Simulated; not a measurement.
CH10BNSSi2 at 2 levels of theory: results, times and hardware

CH10BNSSi2 (SMILES CS[SiH2][SiH2]BN) has 16 atoms, and is taken here as neutral and with spin multiplicity 1. A geometry optimisation at the PBE0-D4/STO-3G level (52 basis functions) needed 96 s, on 1 thread of an Arm Neoverse V2. Every run below took under five minutes.

Neighbour distances at the start include: Si–S 2.15 Å, Si–Si 2.33 Å, C–S 1.78 Å, B–Si 1.91 Å. Geometry optimisations, run with an electronic-structure code.

Method    Basis                   Energy (hartree)  Dipole (D)  Wall time  Hardware
BHLYP-D4  6-31G* (122 functions)  −1100.84094       4.28        3.6 min    2 threads, Arm Neoverse V1
PBE0-D4   STO-3G (52 functions)   −1087.86605       3.42        96 s       1 thread, Arm Neoverse V2

No ratio is drawn from the two times, since the runs differ in hardware and settings.

The PBE0-D4/STO-3G run was launched with:
    dft run input.yaml --threads 1 --pin off --max-ram 2048MiB --backend cpu --events-out ev --progress --plain --runs-dir out

Times are wall-clock times, each measured once on a host shared with other jobs, which makes it rough. The program was a development build of December 2026, and later builds may differ in speed. Unless noted, its times include a search for a lower state from other starts. Results belong to these settings; their convergence is not shown here.
